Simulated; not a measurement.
# How long does CCSD(T) take for CH6ClNOSi?

CH6ClNOSi (SMILES C[Si](N)(O)Cl) has 11 atoms, and is taken here as neutral and with spin multiplicity 1. A run at the CCSD(T)/def2-TZVPP level (261 basis functions) took 3.1 min, on 4 threads of an Arm Neoverse V1. Every run below took under five minutes.

Neighbour distances include: Si–Cl 2.09 Å, Si–O 1.64 Å, Si–N 1.69 Å, Si–C 1.85 Å. Single points, run with an electronic-structure code. Hardware for each run: 4 threads of an Arm Neoverse V1.

| Method | Basis | Energy (hartree) | Correlation energy (hartree) | HOMO–LUMO gap (eV) | Dipole (D) | Wall time | Notes |
| --- | --- | --- | --- | --- | --- | --- | --- |
| BLYP-D4 | def2-TZVPP (261 functions) | −921.60361 | – | 6.04 | – | 2.3 s |  |
| revPBE-D4 | def2-TZVPP (261 functions) | −921.46951 | – | 6.22 | – | 2.3 s |  |
| B97M-V | def2-TZVPP (261 functions) | −921.42900 | – | 6.82 | – | 10 s |  |
| r²SCAN-D4 | def2-TZVPP (261 functions) | −921.50764 | – | 7.26 | 0.97 | 5.5 s | also forces |
| BHLYP-D4 | def2-TZVPP (261 functions) | −921.57065 | – | 10.47 | – | 3.6 s |  |
| HSE06-D4 | def2-TZVPP (261 functions) | −921.16853 | – | 7.73 | – | 3.9 s |  |
| PBE0-D4 | def2-TZVPP (261 functions) | −921.19207 | – | 8.51 | – | 3.6 s |  |
| B2PLYP | def2-TZVPP (261 functions) | −921.27274 | – | – | – | 6.5 s | 13 frozen orbitals |
| MP2 | aug-cc-pVDZ (177 functions) | −920.07389 | −0.78188 | – | – | 2.6 s | 13 frozen orbitals |
| RPA@PBE | def2-TZVPP (261 functions) | −920.83685 | −1.51719 | – | – | 7.0 s | 13 frozen orbitals |
| CCSD(T) | def2-TZVPP (261 functions) | −920.39762 | −1.02134 | – | – | 3.1 min | 13 frozen orbitals |

On like hardware and at like settings, B2PLYP/def2-TZVPP took about 2.9 times as long as BLYP-D4/def2-TZVPP, RPA@PBE/def2-TZVPP about 3.1 times and CCSD(T)/def2-TZVPP about 82 times. No ratio to BLYP-D4/def2-TZVPP is drawn for r²SCAN-D4/def2-TZVPP or MP2/aug-cc-pVDZ, since the runs differ in settings.

The CCSD(T)/def2-TZVPP run was launched with `dft run in.yaml --threads 4 --pin off --events-out ev --progress --plain --max-ram 10444MiB`.

Times are wall-clock times, each measured once on a host shared with other jobs, which makes it rough. The times of the program are those of a development build of December 2026. Unless noted, its times include a search for a lower state from other starts. Results belong to these settings; their convergence is not shown here.
